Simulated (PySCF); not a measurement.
# What PBE0 and B3LYP cost for C6H4OS3

C6H4OS3 (SMILES Oc1c(S)sc2sccc12) has 14 atoms, and is taken here as neutral and with spin multiplicity 1. An NMR calculation at the B3LYP/pcSseg-1 level (211 basis functions) took 32 s in PySCF, on 1 thread of an AMD EPYC 7B13 (Zen 3). Every run below took under a minute.

Neighbour distances include: C–S 1.72 to 1.76 Å, C–O 1.36 Å, C–C 1.35 to 1.43 Å, S–H 1.33 Å. NMR calculations, computed with PySCF 2.14.0 (with in-house routines). Settings: pcSseg-1 (211 functions); density fitting. Hardware for each run: 1 thread of an AMD EPYC 7B13 (Zen 3).

| Method | Mean C shielding (ppm) | Mean H shielding (ppm) | HOMO–LUMO gap (eV) | Wall time | Notes |
| --- | --- | --- | --- | --- | --- |
| B3LYP | 47.3 | 26.13 | 4.66 | 32 s | continuum solvent, benzene |
| PBE0 | 54.1 | 26.19 | 4.98 | 31 s |  |

No ratio is drawn from the two times, since the runs differ in settings.

Each time is the wall time of a single run on a host shared with other jobs, which makes it rough. Results belong to these settings; their convergence is not shown here.
